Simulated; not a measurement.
CH5FGeSn at 2 levels of theory: results, times and hardware

CH5FGeSn has 9 atoms, and is taken here as neutral and with spin multiplicity 1. A run at the r²SCAN-D4/def2-SVP level (111 basis functions) finished in 2.5 s, on 2 threads of an Arm Neoverse V1. Every run below took under ten seconds.

Neighbour distances: Sn–F 2.08 Å, Ge–C 2.01 Å, C–H 1.09 Å. No bond of normal length joins CH3Ge, SnF, H and H, which come within 2.03 Å. Single points, run with an electronic-structure code. Each run used 2 threads of an Arm Neoverse V1.

Method     Basis                     Energy (hartree)  Wall time  Notes
r²SCAN-D4  def2-SVP (111 functions)  −2431.87635       2.5 s      no search from other starts; core potential
HF         STO-3G (60 functions)     −8153.22293       0.60 s

No cost ratio is given, since the runs differ in settings.

The r²SCAN-D4/def2-SVP run was launched with:
    dft run input.yaml --threads 2 --pin off --max-ram 4350MiB --events-out events.jsonl --progress --plain --runs-dir runs

Times are wall-clock times, each measured once on a shared host, where other jobs can slow it. The times of the program are those of a development build of December 2026. Unless noted, its times include a search for a lower state from other starts. The results hold for the settings shown, and need not be converged.
